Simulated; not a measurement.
# The cost of calculations on Si3H7OCl

Si3H7OCl (SMILES [SiH3]O[SiH2][SiH2]Cl) has 12 atoms, and is taken here as neutral and with spin multiplicity 1. A run at the CCSD(T)/def2-SVP level (121 basis functions) needed 9.6 s, on 2 threads of an Intel Xeon. Every run below took under a minute.

Neighbour distances: Si–Cl 2.10 Å, Si–Si 2.36 Å, Si–O 1.66 to 1.67 Å, Si–H 1.49 Å. Single points, computed with an electronic-structure code. Hardware for each run: 2 threads of an Intel Xeon.
- MP2 (def2-TZVPP, 297 functions; 21 frozen orbitals): 12 s; energy −1406.24896 hartree, correlation energy −0.79228 hartree
- CCSD(T) (def2-SVP, 121 functions; 21 frozen orbitals): 9.6 s; energy −1405.57733 hartree, correlation energy −0.69414 hartree

No cost ratio is given, since the runs differ in settings.

Another geometry was used too. Neighbour distances: Si–Cl 2.03 Å, Si–Si 2.31 Å, Si–O 1.62 Å, Si–H 1.46 to 1.47 Å. Single point, computed with an electronic-structure code. Settings: def2-SVP (121 functions); no search from other starts. r²SCAN-D4 took 1.9 s on 2 threads of an Intel Xeon. Result: energy −1407.58582 hartree.

The CCSD(T)/def2-SVP run was launched with `dft run input.yaml --threads 2 --pin off --max-ram 4350MiB --events-out events.jsonl --progress --plain --runs-dir runs`.

Times are wall-clock times, each measured once on a host shared with other jobs, which makes it rough. The times of the program are those of a development build of December 2026. Unless noted, its times include a search for a lower state from other starts. Results belong to these settings; their convergence is not shown here.
